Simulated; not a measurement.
The cost of calculations on C5H5BBrP

C5H5BBrP (SMILES Bc1ccc(Br)pc1) has 13 atoms, and is taken here as neutral and with spin multiplicity 1. A run at the r²SCAN-D4/def2-SVP level (159 basis functions) took 2.7 s, on 2 threads of an Intel Xeon 6975P-C (Granite Rapids).

Neighbour distances include: C–Br 1.92 Å, C–P 1.73 to 1.74 Å, C–C 1.38 to 1.40 Å, B–C 1.55 Å. Single points, run with an electronic-structure code. Each run used 2 threads of an Intel Xeon 6975P-C (Granite Rapids).

Method     Basis                     Energy (hartree)  HOMO–LUMO gap (eV)  Wall time  Notes
r²SCAN-D4  def2-SVP (159 functions)  −3133.12371       3.40                2.7 s      no search from other starts
HF         STO-3G (62 functions)     −3095.85315       –                   0.50 s

No ratio is drawn from the two times, since the runs differ in settings.

The r²SCAN-D4/def2-SVP run was launched with:
    dft run input.yaml --threads 2 --pin off --max-ram 5220MiB --events-out events.jsonl --progress --plain --runs-dir runs

Each time is the wall time of a single run on a shared host, where other jobs can slow it. The program was a development build of December 2026, and later builds may differ in speed. Unless noted, its times include a search for a lower state from other starts. Results belong to these settings; their convergence is not shown here.
